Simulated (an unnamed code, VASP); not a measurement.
The cost of calculations on CaP3

The system is a crystal of composition CaP3. A relaxation of cell and atoms at the r²SCAN+rVV10 level (8 atoms, 6×6×6 k mesh) took 74 min in VASP, with 1 MPI rank on an Intel Xeon.

Starting cell: 8 atoms, space group R-3c, edges of 5.421 Å, angles of 104.8°, 17.50 Å³ per atom. Relaxation of cell and atoms, run with VASP 6.6.1. Settings: plane waves to 550 eV with PAW (Ca_sv, P); a 6×6×6 k mesh; no spin polarisation. r²SCAN+rVV10 took 74 min with 1 MPI rank on an Intel Xeon. Result: relaxed volume 18.25 Å³/atom, no gap.

The time of r²SCAN+rVV10 includes a first relaxation with PBE, which took 7.4 min.

Starting cell: 8 atoms, space group P1, edges of 5.296, 5.380 and 5.479 Å, angles of 105.2°, 105.1° and 104.8°, 17.05 Å³ per atom. Relaxation of cell and atoms, run with the unnamed code. Further output: fields on a grid. Settings: plane waves to 420 eV with PAW; a 4×4×4 k mesh; no spin polarisation; PBEsol. Result: relaxed volume 20.39 Å³/atom, gap 0.68 eV.

Each step of the r²SCAN+rVV10 run was launched with:
    mpirun -np 1 vasp_std > vasp.out

Each time is the wall time of a single run on a host shared with other jobs, which makes it rough. Gaps are read on the k mesh, which can miss the band edges. The results hold for the settings shown, and need not be converged.
